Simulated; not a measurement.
What HF and r²SCAN cost for C3H4F2O2

C3H4F2O2 (SMILES FC1COC(F)O1) has 11 atoms, and is taken here as neutral and with spin multiplicity 1. A run at the r²SCAN-D4/def2-SVP level (118 basis functions) needed 2.5 s, on 2 threads of an Arm Neoverse V1. Every run below took under ten seconds.

Neighbour distances: C–F 1.37 to 1.38 Å, C–O 1.36 to 1.42 Å, C–C 1.54 Å, C–H 1.09 to 1.10 Å. Single points, run with an electronic-structure code. Each one ran with 2 threads of an Arm Neoverse V1.

Method     Basis                     Energy (hartree)  Wall time  Notes
r²SCAN-D4  def2-SVP (118 functions)  −466.27355        2.5 s      no search from other starts
HF         STO-3G (39 functions)     −458.33253        0.22 s

No cost ratio is given, since the runs differ in settings.

The r²SCAN-D4/def2-SVP run was launched with:
    dft run input.yaml --threads 2 --pin off --max-ram 4350MiB --events-out events.jsonl --progress --plain --runs-dir runs

Each time is the wall time of a single run on a host shared with other jobs, which makes it rough. The times of the program are those of a development build of December 2026. Unless noted, its times include a search for a lower state from other starts. The results hold for the settings shown, and need not be converged.
